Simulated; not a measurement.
How long does CCSDT(Q) take for Ga2AlH?

Ga2AlH has 4 atoms, and is taken here with a charge of +1 and with spin multiplicity 4, which need not be its ground state. A run at the CCSDT(Q)/cc-pVTZ level (134 basis functions) finished in 19 s, on one NVIDIA H100 GPU and 2 threads of an AMD EPYC 7R13 (Zen 3). Every run below took under a minute.

Neighbour distances: Ga–Ga 3.02 Å, Ga–Al 2.55 Å, Al–H 1.85 Å. Single points, run with an electronic-structure code. Settings: cc-pVTZ (134 functions); unrestricted.

Method    Energy (hartree)  Correlation energy (hartree)  Wall time  Hardware                                            Notes
PBE       −4091.75341       –                             5.5 s      1 × NVIDIA H100 + 2 threads, AMD EPYC 7R13 (Zen 3)
B97M-V    −4091.66543       –                             14 s       1 × NVIDIA H100 + 2 threads, AMD EPYC 7R13 (Zen 3)
r²SCAN    −4092.41978       –                             6.5 s      1 × NVIDIA H100 + 2 threads, AMD EPYC 7R13 (Zen 3)
HF        −4088.77574       –                             17 s       1 thread, AMD EPYC 7R13 (Zen 3)
B3LYP     −4092.58419       –                             5.5 s      1 × NVIDIA H100 + 2 threads, AMD EPYC 7R13 (Zen 3)
PBE0      −4091.84978       –                             6.0 s      1 × NVIDIA H100 + 2 threads, AMD EPYC 7R13 (Zen 3)
ωB97M-V   −4092.23150       –                             7.5 s      1 × NVIDIA H100 + 2 threads, AMD EPYC 7R13 (Zen 3)
B2PLYP    −4091.51590       –                             8.5 s      1 × NVIDIA H100 + 2 threads, AMD EPYC 7R13 (Zen 3)  33 frozen orbitals
RPA@PBE   −4089.04697       −0.32996                      7.0 s      1 × NVIDIA H100 + 2 threads, AMD EPYC 7R13 (Zen 3)  33 frozen orbitals
CCSD(T)   −4088.95339       −0.17765                      8.0 s      1 × NVIDIA H100 + 2 threads, AMD EPYC 7R13 (Zen 3)  33 frozen orbitals
CCSDT(Q)  −4088.95586       −0.18011                      19 s       1 × NVIDIA H100 + 2 threads, AMD EPYC 7R13 (Zen 3)  33 frozen orbitals

No ratio to PBE is drawn for the higher levels, because of searches for a lower state. CCSDT(Q) lies 2.47 millihartree below CCSD(T). The T1 diagnostic reaches 0.054, so coupled cluster is less dependable here than usual.

The CCSDT(Q) run was launched with:
    dft run in.yaml --threads 2 --pin off --events-out ev --progress --plain --max-ram 24576MiB --backend cuda --devices 0, --max-vram 18GiB

Each time is the wall time of a single run on a shared host, where other jobs can slow it. Other jobs may have used the GPU too. The times of the program are those of a development build of December 2026. Unless noted, its times include a search for a lower state from other starts. Results belong to these settings; their convergence is not shown here.
